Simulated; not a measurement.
# Re3 at 8 levels of theory: results, times and hardware

Re3 has 3 atoms, and is taken here as neutral and with spin multiplicity 2. A run at the RPA@PBE/def2-TZVP level (120 basis functions) took 5.5 s, on 4 threads of an Arm Neoverse V2, building on an earlier run. Every run below took under five minutes.

Neighbour distances: Re–Re 2.20 to 2.32 Å. Single points, run with an electronic-structure code. Settings: def2-TZVP (120 functions); unrestricted; core potential; started from an earlier run. Hardware for each run: 4 threads of an Arm Neoverse V2.

| Method | Energy (hartree) | Correlation energy (hartree) | Wall time | Notes |
| --- | --- | --- | --- | --- |
| BLYP-D4 | −234.72070 | – | 8.0 s | no search from other starts |
| PBE-D4 | −234.88212 | – | 4.3 s | no search from other starts |
| r²SCAN-D4 | −234.82559 | – | 18 s | no search from other starts |
| B3LYP-D4 | −234.76750 | – | 9.5 s | no search from other starts |
| LC-ωPBE | −234.61268 | – | 9.5 s | no search from other starts |
| PBE0-D4 | −234.64514 | – | 1.9 min |  |
| B2PLYP | −234.23921 | – | 18 s | no frozen orbitals; no search from other starts |
| RPA@PBE | −233.91841 | −1.81845 | 5.5 s | no frozen orbitals; no search from other starts |

No ratio to PBE-D4 is drawn for the higher levels, because of different settings or a start from an earlier run. ⟨S²⟩ of the unrestricted determinant reaches 3.48, against 0.75 for a pure spin state.

The RPA@PBE run was launched with `dft run in.yaml --threads 4 --pin off --events-out ev --progress --plain --max-ram 3916MiB`.

Times are wall-clock times, each measured once on a host shared with other jobs, which makes it rough. The times of the program are those of a development build of December 2026. Unless noted, its times include a search for a lower state from other starts. Results belong to these settings; their convergence is not shown here.
